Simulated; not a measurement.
# How long does PBE0 take for WHClF4?

WHClF4 has 7 atoms, and is taken here as neutral and with spin multiplicity 1. A geometry optimisation at the PBE0/def2-SVP level (111 basis functions) needed 53 s, on 2 threads of an Arm Neoverse V1. Every run below took under a minute.

Neighbour distances at the start: W–Cl 2.39 Å, W–F 1.85 Å, W–H 1.72 Å. Geometry optimisations, computed with an electronic-structure code. Settings: def2-SVP (111 functions); core potential.

| Method | Energy (hartree) | Dipole (D) | Wall time | Hardware |
| --- | --- | --- | --- | --- |
| PBE | −926.49692 | 1.55 | 38 s | 2 threads, AMD EPYC 7R43 (Zen 3) |
| HF | −923.86105 | 2.17 | 19 s | 2 threads, Intel Xeon 6975P-C (Granite Rapids) |
| PBE0 | −926.44251 | 1.70 | 53 s | 2 threads, Arm Neoverse V1 |

No ratio to PBE is drawn for PBE0, since the runs differ in hardware.

The PBE0 run was launched with `dft run input.yaml --threads 2 --pin off --max-ram 3072MiB --backend cpu --events-out ev --progress --plain --runs-dir out`.

Each time is the wall time of a single run on a shared host, where other jobs can slow it. The times of the program are those of a development build of December 2026. Unless noted, its times include a search for a lower state from other starts. Results belong to these settings; their convergence is not shown here.
